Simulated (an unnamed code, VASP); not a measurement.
# BeZn35O35 at 3 levels of theory: results, times and hardware

The system is a supercell of composition BeZn35O35. A run at the HSE06 level (71 atoms, 1×1×1 k mesh) needed 2.7 min in the unnamed code, on 8 threads of an Arm Neoverse V1.

Cell: 71 atoms, edges of 9.840, 9.840 and 10.588 Å, angles of 90°, 90° and 120°, 12.50 Å³ per atom. Single points with forces, computed with the unnamed code. Settings: no spin polarisation. Each run used 8 threads of an Arm Neoverse V1.
- PBE (plane waves to 420 eV with PAW (an earlier set); 1×1×1 shifted mesh): 25 s; gap 0.64 eV, largest force 0.491 eV/Å
- r²SCAN (plane waves to 500 eV with PAW (an earlier set); 1×1×1 mesh): 18 s; gap 1.95 eV, largest force 0.145 eV/Å
- HSE06 (plane waves to 420 eV with PAW (an earlier set); 1×1×1 mesh): 2.7 min; gap 2.08 eV, largest force 0.138 eV/Å

No ratio to PBE is drawn for r²SCAN or HSE06, since the runs differ in settings. At one k point in this cell, the results of HSE06 may be off.

The cell is the same as above. Single points with forces, stress and fields on a grid, run with VASP 6.6.1. Settings: a 1×1×1 k mesh; no spin polarisation.
- PBE (plane waves to 520 eV with PAW (Be, O, Zn)): gap 2.00 eV, pressure 1.5 GPa, largest force 0.036 eV/Å
- r²SCAN (plane waves to 580 eV with PAW (Be, O, Zn)): gap 1.94 eV, pressure −4.4 GPa, largest force 0.115 eV/Å

The HSE06 run was launched with `dft run input.yaml --threads 8 --pin off --max-ram 19783MiB --backend cpu --events-out ev --progress --plain --runs-dir out`.

Times are wall-clock times, each measured once on a host shared with other jobs, which makes it rough. The times of the unnamed code are those of a development build of December 2026. Gaps lie between the cell's highest filled and lowest empty level on the k mesh. The 1×1×1 mesh is coarse, and a denser one would cost more. The results hold for the settings shown, and need not be converged.
